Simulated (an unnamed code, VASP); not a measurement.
# Timings for ThSi2: PBE, B3LYP and more

The system is a crystal of composition ThSi2. A run at the B3LYP level (3 atoms, 5×5×4 k mesh) needed 20 min in VASP, with 1 MPI rank on an Intel Xeon.

Cell: 3 atoms, space group P6/mmm, edges of 3.985, 3.985 and 4.220 Å, angles of 90°, 90° and 120°, 19.35 Å³ per atom. Single points with forces and stress, run with VASP 6.6.1. Settings: no spin polarisation.
- PBE (plane waves to 520 eV with PAW (Si, Th); 8×8×6 mesh): 42 s with 1 MPI rank on an Intel Xeon Platinum 8488C (Sapphire Rapids); no gap, pressure 6.9 GPa
- r²SCAN (plane waves to 800 eV with PAW (Si, Th); 7×7×5 mesh): 2.5 min with 1 MPI rank on an Intel Xeon; no gap, pressure 7.2 GPa
- B3LYP (plane waves to 400 eV with PAW (Si, Th); 5×5×4 mesh; also fields on a grid): 20 min with 1 MPI rank on an Intel Xeon; no gap, pressure 10.6 GPa

No ratio to PBE is drawn for r²SCAN or B3LYP, since the runs differ in hardware and settings. The times of r²SCAN and B3LYP include a first step with PBE, which took 46 s and 13 s.

Starting cell: 3 atoms, space group P6/mmm, edges of 4.124, 4.124 and 4.150 Å, angles of 90°, 90° and 120°, 20.38 Å³ per atom. Relaxations at fixed volume, run with the unnamed code. Settings: an 8×8×6 k mesh; no spin polarisation. Each run used 4 threads of an Arm Neoverse V1.
- PBEsol-D3(BJ) (plane waves to 420 eV with PAW): no gap
- r²SCAN+rVV10 (plane waves to 500 eV with PAW): no gap

Starting cell: 3 atoms, space group P6/mmm, edges of 4.161, 4.161 and 4.215 Å, angles of 90°, 90° and 120°, 21.07 Å³ per atom. Relaxation at fixed volume, computed with the unnamed code. Further output: fields on a grid. Settings: plane waves to 420 eV with PAW; a 6×6×6 k mesh; no spin polarisation. HSE06 result: no gap.

Each step of the B3LYP run was launched with `mpirun -np 1 vasp_std > vasp.out`.

Each time is the wall time of a single run on a shared host, where other jobs can slow it. The results hold for the settings shown, and need not be converged.
